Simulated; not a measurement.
# How long does CCSD(T) take for C5H3ClN2O?

C5H3ClN2O (SMILES N#CC(=N)C(C=O)=CCl) has 12 atoms, and is taken here as neutral and with spin multiplicity 1. A run at the CCSD(T)/def2-SVP level (145 basis functions) took 39 s, on 4 threads of an Arm Neoverse V1. Every run below took under a minute.

Neighbour distances include: C–Cl 1.71 Å, C–O 1.21 Å, C–N 1.16 to 1.28 Å, C–C 1.35 to 1.51 Å. Single points, run with an electronic-structure code. Hardware for each run: 4 threads of an Arm Neoverse V1.
- MP2 (def2-TZVPP, 332 functions; 13 frozen orbitals): 13 s; energy −836.00055 hartree, correlation energy −1.57188 hartree
- CCSD(T) (def2-SVP, 145 functions; 13 frozen orbitals): 39 s; energy −835.19928 hartree, correlation energy −1.36187 hartree

No ratio is drawn from the two times, since the runs differ in settings.

Another geometry was used too. Neighbour distances include: C–Cl 1.69 Å, C–O 1.20 Å, C–N 1.15 to 1.27 Å, C–C 1.35 to 1.48 Å. Single point, run with an electronic-structure code. Settings: def2-SVP (145 functions); no search from other starts. r²SCAN-D4 took 2.2 s on 4 threads of an Arm Neoverse V1. Result: energy −836.52402 hartree.

The CCSD(T)/def2-SVP run was launched with `dft run input.yaml --threads 4 --pin off --max-ram 7830MiB --events-out events.jsonl --progress --plain --runs-dir runs`.

Times are wall-clock times, each measured once on a shared host, where other jobs can slow it. The times of the program are those of a development build of December 2026. Unless noted, its times include a search for a lower state from other starts. The results hold for the settings shown, and need not be converged.
